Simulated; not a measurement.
# Timings for BSiHClF: PBE, CCSD(T) and more

BSiHClF has 5 atoms, and is taken here as neutral and with spin multiplicity 1. A run at the CCSD(T)/def2-TZVPP level (160 basis functions) needed 49 s, on 2 threads of an Arm Neoverse N1. Every run below took under a minute.

Neighbour distances: Cl–F 1.98 Å, B–Cl 1.60 Å, B–Si 1.95 Å, Si–H 1.53 Å. Single points, run with an electronic-structure code. Settings: def2-TZVPP (160 functions). Each one ran with 2 threads of an Arm Neoverse N1.
- PBE-D4: 2.5 s; energy −874.45348 hartree
- r²SCAN-D4: 5.5 s; energy −874.78946 hartree
- B3LYP-D4: 3.5 s; energy −874.94835 hartree
- PBE0-D4: 3.3 s; energy −874.49374 hartree, HOMO–LUMO gap 2.99 eV
- ωB97M-V: 12 s; energy −874.81126 hartree
- CCSD(T) (12 frozen orbitals): 49 s; energy −873.73482 hartree, correlation energy −0.73422 hartree

On like hardware and at like settings, r²SCAN-D4 took about 2.2 times as long as PBE-D4, ωB97M-V about 4.7 times and CCSD(T) about 20 times.

The CCSD(T) run was launched with `dft run in.yaml --threads 2 --pin off --events-out ev --progress --plain --max-ram 4352MiB`.

Each time is the wall time of a single run on a shared host, where other jobs can slow it. The times of the program are those of a development build of December 2026. Unless noted, its times include a search for a lower state from other starts. The results hold for the settings shown, and need not be converged.
